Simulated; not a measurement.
# How long does CCSD(T) take for CH5SSi?

CH5SSi has 8 atoms, and is taken here with a charge of −1 and with spin multiplicity 1. A run at the CCSD(T)/def2-TZVPPD level (221 basis functions) needed 67 s, on 2 threads of an Arm Neoverse V2. Every run below took under five minutes.

Neighbour distances: Si–S 2.04 Å, Si–H 1.57 Å, C–H 1.09 Å. No bond of normal length joins CH4 and SiHS, which come within 2.72 Å. Single points, run with an electronic-structure code. Settings: def2-TZVPPD (221 functions). Hardware for each run: 2 threads of an Arm Neoverse V2.
- PBE-D4: 2.4 s; energy −728.50237 hartree
- r²SCAN-D4: 4.9 s; energy −728.79590 hartree
- B3LYP-D4: 3.2 s; energy −728.93755 hartree
- PBE0-D4: 3.3 s; energy −728.56694 hartree, HOMO–LUMO gap 3.32 eV
- ωB97M-V: 12 s; energy −728.80238 hartree
- CCSD(T) (11 frozen orbitals): 67 s; energy −727.86978 hartree, correlation energy −0.56873 hartree

At the same numerical settings on the same kind of machine, r²SCAN-D4 took about 2.1 times as long as PBE-D4, ωB97M-V about 4.9 times and CCSD(T) about 28 times.

The CCSD(T) run was launched with `dft run in.yaml --threads 2 --pin off --events-out ev --progress --plain --max-ram 4352MiB`.

Each time is the wall time of a single run on a host shared with other jobs, which makes it rough. The times of the program are those of a development build of December 2026. Unless noted, its times include a search for a lower state from other starts. The results hold for the settings shown, and need not be converged.
